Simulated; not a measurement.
# C4H4Sn at 2 levels of theory: results, times and hardware

C4H4Sn has 9 atoms, and is taken here as neutral and with spin multiplicity 1. A run at the r²SCAN-D4/def2-SVP level (102 basis functions) took 2.7 s, on 2 threads of an AMD EPYC 7R43 (Zen 3). Every run below took under ten seconds.

Neighbour distances: C–C 1.20 to 1.36 Å, Sn–H 1.80 Å, C–H 1.05 Å. No bond of normal length joins C4H2 and SnH2, which come within 2.74 Å. Single points, run with an electronic-structure code. Each run used 2 threads of an AMD EPYC 7R43 (Zen 3).
- r²SCAN-D4 (def2-SVP, 102 functions; no search from other starts; core potential): 2.7 s; energy −368.81131 hartree, HOMO–LUMO gap 2.66 eV
- HF (STO-3G, 51 functions): 0.97 s; energy −6114.96999 hartree

No cost ratio is given, since the runs differ in settings.

The r²SCAN-D4/def2-SVP run was launched with `dft run input.yaml --threads 2 --pin off --max-ram 5220MiB --events-out events.jsonl --progress --plain --runs-dir runs`.

Times are wall-clock times, each measured once on a shared host, where other jobs can slow it. The times of the program are those of a development build of December 2026. Unless noted, its times include a search for a lower state from other starts. Results belong to these settings; their convergence is not shown here.
